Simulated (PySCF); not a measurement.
# CH4FGaInN at 4 levels of theory: results, times and hardware

CH4FGaInN (SMILES N=[C]([InH2])[GaH][F]) has 9 atoms, and is taken here as neutral and with spin multiplicity 1. A run at the CCSD(T)/3-21G level (88 basis functions) took 29 s in PySCF, on 1 thread of an Intel Xeon at 2.5 GHz (Skylake/Cascade Lake).

Neighbour distances include: In–C 2.29 Å, Ga–F 1.77 Å, Ga–C 2.14 Å, C–N 1.24 Å. Single points, computed with PySCF 2.14.0. Hardware for each run: 1 thread of an Intel Xeon at 2.5 GHz (Skylake/Cascade Lake).
- BLYP (def2-TZVP, 215 functions; core potential; also forces): 14 min; energy −2310.12788 hartree, HOMO–LUMO gap 1.75 eV, dipole 1.62 D
- HF (def2-SVP, 120 functions; core potential; also forces): 48 s; energy −2306.08494 hartree, HOMO–LUMO gap 8.77 eV, dipole 2.46 D
- PBE0 (def2-SVP, 120 functions; core potential; also forces): 2.2 min; energy −2309.18001 hartree, HOMO–LUMO gap 3.60 eV, dipole 1.69 D
- CCSD(T) (3-21G, 88 functions; 30 frozen orbitals): 29 s; energy −7822.00083 hartree, correlation energy −0.44210 hartree

At the same numerical settings on the same kind of machine, PBE0/def2-SVP took about 2.8 times as long as HF/def2-SVP. No ratio to HF/def2-SVP is drawn for CCSD(T)/3-21G, since the runs differ in settings.

The CCSD(T)/3-21G run was launched with `OMP_NUM_THREADS=1 python calc.py`.

Times are wall-clock times, each measured once on a shared host, where other jobs can slow it. The results hold for the settings shown, and need not be converged.
